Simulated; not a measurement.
# What PBE and PBE0 cost for Au2I

Au2I has 3 atoms, and is taken here with a charge of +1 and with spin multiplicity 1. A run at the PBE0-D4/def2-TZVP level (130 basis functions) finished in 1.9 s, on 4 threads of an Arm Neoverse V2, building on an earlier run. Every run below took under ten seconds.

Neighbour distances: Au–Au 2.57 Å, Au–I 2.53 Å. Single points, computed with an electronic-structure code. Settings: def2-TZVP (130 functions); no search from other starts; core potential; started from an earlier run. Hardware for each run: 4 threads of an Arm Neoverse V2.

| Method | Energy (hartree) | HOMO–LUMO gap (eV) | Wall time |
| --- | --- | --- | --- |
| PBE-D4 | −568.97791 | – | 1.4 s |
| r²SCAN-D4 | −569.12749 | 0.11 | 2.8 s |
| PBE0-D4 | −568.89695 | 1.55 | 1.9 s |

No ratio to PBE-D4 is drawn for r²SCAN-D4 or PBE0-D4, because of a start from an earlier run.

The PBE0-D4 run was launched with `dft run in.yaml --threads 4 --pin off --events-out ev --progress --plain --max-ram 3916MiB`.

Each time is the wall time of a single run on a shared host, where other jobs can slow it. The program was a development build of December 2026, and later builds may differ in speed. Results belong to these settings; their convergence is not shown here.
